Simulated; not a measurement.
# How long does CCSD(T) take for C6H15NSi?

C6H15NSi has 23 atoms, and is taken here with a charge of +1 and with spin multiplicity 2. A run at the CCSD(T)/def2-TZVPP level (469 basis functions) finished in 4.7 min, on one NVIDIA H100 GPU and 4 threads of an AMD EPYC 7R13 (Zen 3). Every run below took under five minutes.

Neighbour distances include: Si–N 1.74 Å, C–N 1.39 to 1.48 Å, C–C 1.33 to 1.53 Å, Si–H 1.48 to 1.49 Å. Single points, run with an electronic-structure code. Settings: unrestricted. Each run used one NVIDIA H100 GPU and 4 threads of an AMD EPYC 7R13 (Zen 3).

| Method | Basis | Energy (hartree) | Correlation energy (hartree) | Wall time | Notes |
| --- | --- | --- | --- | --- | --- |
| PBE-D4 | def2-TZVPP (469 functions) | −581.20063 | – | 7.5 s |  |
| r²SCAN-D4 | def2-TZVPP (469 functions) | −581.54044 | – | 8.5 s |  |
| B3LYP-D4 | def2-TZVPP (469 functions) | −581.80373 | – | 11 s |  |
| PBE0-D4 | def2-TZVPP (469 functions) | −581.27185 | – | 7.5 s |  |
| ωB97M-V | def2-TZVPP (469 functions) | −581.55516 | – | 11 s |  |
| B2PLYP | def2-TZVPP (469 functions) | −581.33992 | – | 11 s | 12 frozen orbitals |
| MP2 | def2-QZVPP (919 functions) | −580.60822 | −1.40035 | 13 s | 12 frozen orbitals |
| CCSD(T) | def2-TZVPP (469 functions) | −580.65671 | −1.47159 | 4.7 min | 12 frozen orbitals |

No ratio to PBE-D4/def2-TZVPP is drawn for the higher levels, because of different settings or searches for a lower state. ⟨S²⟩ of the unrestricted determinant reaches 0.92, against 0.75 for a pure spin state.

The CCSD(T)/def2-TZVPP run was launched with `dft run in.yaml --threads 4 --pin off --events-out ev --progress --plain --max-ram 66560MiB --backend cuda --devices 0, --max-vram 37GiB`.

Times are wall-clock times, each measured once on a host shared with other jobs, which makes it rough. Other jobs may have used the GPU too. The program was a development build of December 2026, and later builds may differ in speed. Unless noted, its times include a search for a lower state from other starts. Results belong to these settings; their convergence is not shown here.
